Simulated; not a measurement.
# How long does B3LYP take for C6H10?

C6H10 (SMILES CC1C=CCC1) has 16 atoms, and is taken here as neutral and with spin multiplicity 3, which need not be its ground state. A run at the B3LYP/6-31G* level (110 basis functions) took 44 s, on 1 thread of an Arm Neoverse N1. Every run below took under a minute.

Neighbour distances: C–C 1.33 to 1.54 Å, C–H 1.08 to 1.10 Å. Single points, run with an electronic-structure code. Settings: unrestricted. Each one ran with 1 thread of an Arm Neoverse N1.

| Method | Basis | Energy (hartree) | Wall time |
| --- | --- | --- | --- |
| HF | 3-21G (74 functions) | −231.59008 | 4.5 s |
| B3LYP | 6-31G* (110 functions) | −234.47830 | 44 s |

No cost ratio is given, since the runs differ in settings.

The B3LYP/6-31G* run was launched with `dft run job.yaml --threads 1 --pin off --max-ram 3480MiB --events-out events.jsonl --progress --plain --runs-dir runs`.

Each time is the wall time of a single run on a host shared with other jobs, which makes it rough. The times of the program are those of a development build of December 2026. Unless noted, its times include a search for a lower state from other starts. The results hold for the settings shown, and need not be converged.
